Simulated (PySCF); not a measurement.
# C3N3Pm: results and run times by method

C3N3Pm has 7 atoms, and is taken here as neutral and with spin multiplicity 1. A run at the ωB97X level (117 basis functions) finished in 7.1 s in PySCF, on 2 threads of an Arm Neoverse V2, building on an earlier run. Every run below took under ten seconds.

Neighbour distances: Pm–C 2.41 Å, C–N 1.17 Å. Single points with forces, run with PySCF 2.14.0. Settings: Pm lcecp-1-SVP with ECP50, C def2-SVP, N def2-SVP (117 functions); density fitting; 4 f electrons in the core, outside the multiplicity; started from an earlier run. Each one ran with 2 threads of an Arm Neoverse V2.
- PBE: 5.4 s; energy −312.13771 hartree, HOMO–LUMO gap 3.59 eV
- ωB97X: 7.1 s; energy −312.37228 hartree, HOMO–LUMO gap 10.57 eV

No ratio is drawn from the two times, because of a start from an earlier run.

The ωB97X run was launched with `OMP_NUM_THREADS=2 python run.py`.

Each time is the wall time of a single run on a host shared with other jobs, which makes it rough. Results belong to these settings; their convergence is not shown here.
